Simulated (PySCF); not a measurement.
# Timings for Ga2H3BrCl2: PBE, B3LYP and more

Ga2H3BrCl2 (SMILES [Br][GaH-]1[Cl+][GaH2-][Cl+]1) has 8 atoms, and is taken here as neutral and with spin multiplicity 1. An NMR calculation at the B3LYP/pcSseg-1 level (186 basis functions) took 53 s in PySCF, on 1 thread of an Arm Neoverse N1. Every run below took under five minutes.

Neighbour distances: Ga–Br 2.28 Å, Ga–Cl 2.34 to 2.39 Å, Ga–H 1.55 Å. NMR calculations, run with PySCF 2.14.0 (with in-house routines). Settings: pcSseg-1 (186 functions); density fitting. Each one ran with 1 thread of an Arm Neoverse N1.

| Method | Mean H shielding (ppm) | HOMO–LUMO gap (eV) | Wall time |
| --- | --- | --- | --- |
| B97-D | 25.75 | 5.32 | 56 s |
| PBE | 25.45 | 5.26 | 57 s |
| B3LYP | 25.88 | 6.80 | 53 s |
| CAM-B3LYP | 25.92 | 9.53 | 76 s |
| PBE0 | 25.82 | 7.33 | 53 s |

At the same numerical settings on the same kind of machine, PBE0 took about as long as PBE.

Times are wall-clock times, each measured once on a shared host, where other jobs can slow it. Results belong to these settings; their convergence is not shown here.
